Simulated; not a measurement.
# C4H8OS at 3 levels of theory: results, times and hardware

C4H8OS (SMILES CC1(S)CCO1) has 14 atoms, and is taken here as neutral and with spin multiplicity 1. A run at the CCSD(T)/def2-SVP level (128 basis functions) took 29 s, on 2 threads of an Arm Neoverse V2. Every run below took under a minute.

Neighbour distances include: C–S 1.85 Å, C–O 1.44 Å, C–C 1.52 to 1.55 Å, S–H 1.35 Å. Single points, run with an electronic-structure code. Each run used 2 threads of an Arm Neoverse V2.
- MP2 (def2-TZVPP, 309 functions; 10 frozen orbitals): 13 s; energy −629.67655 hartree, correlation energy −1.09419 hartree
- CCSD(T) (def2-SVP, 128 functions; 10 frozen orbitals): 29 s; energy −629.15006 hartree, correlation energy −0.96894 hartree

No ratio is drawn from the two times, since the runs differ in settings.

Another geometry was used too. Neighbour distances include: C–S 1.86 Å, C–O 1.41 to 1.43 Å, C–C 1.51 to 1.54 Å, S–H 1.33 Å. Single point, computed with an electronic-structure code. Settings: def2-SVP (128 functions); no search from other starts. r²SCAN-D4 took 3.3 s on 2 threads of an Arm Neoverse V2. Result: energy −630.15860 hartree, HOMO–LUMO gap 5.81 eV.

The CCSD(T)/def2-SVP run was launched with `dft run input.yaml --threads 2 --pin off --max-ram 5220MiB --events-out events.jsonl --progress --plain --runs-dir runs`.

Each time is the wall time of a single run on a shared host, where other jobs can slow it. The program was a development build of December 2026, and later builds may differ in speed. Unless noted, its times include a search for a lower state from other starts. Results belong to these settings; their convergence is not shown here.
